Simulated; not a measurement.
# How long does CCSD(T) take for C2H7PSi2?

C2H7PSi2 (SMILES C1=C[SiH2]P[SiH2]1) has 12 atoms, and is taken here as neutral and with spin multiplicity 1. A run at the CCSD(T)/def2-SVP level (117 basis functions) took 9.0 s, on 2 threads of an Intel Xeon at 2.7 GHz.

Neighbour distances include: Si–P 2.29 Å, Si–C 1.89 Å, C–C 1.35 Å, P–H 1.43 Å. Single points, run with an electronic-structure code. Each run used 2 threads of an Intel Xeon at 2.7 GHz.

| Method | Basis | Energy (hartree) | Correlation energy (hartree) | Wall time | Notes |
| --- | --- | --- | --- | --- | --- |
| MP2 | def2-TZVPP (286 functions) | −999.19078 | −0.71236 | 11 s | 17 frozen orbitals |
| CCSD(T) | def2-SVP (117 functions) | −998.73248 | −0.66420 | 9.0 s | 17 frozen orbitals |

No cost ratio is given, since the runs differ in settings.

Another geometry was used too. Neighbour distances include: Si–P 2.24 to 2.25 Å, Si–C 1.89 Å, C–C 1.33 Å, P–H 1.38 Å. Single point, computed with an electronic-structure code. Settings: def2-SVP (117 functions); no search from other starts. r²SCAN-D4 took 1.9 s on 2 threads of an Intel Xeon at 2.7 GHz. Result: energy −1000.28480 hartree.

The CCSD(T)/def2-SVP run was launched with `dft run input.yaml --threads 2 --pin off --max-ram 4350MiB --events-out events.jsonl --progress --plain --runs-dir runs`.

Each time is the wall time of a single run on a host shared with other jobs, which makes it rough. The program was a development build of December 2026, and later builds may differ in speed. Unless noted, its times include a search for a lower state from other starts. Results belong to these settings; their convergence is not shown here.
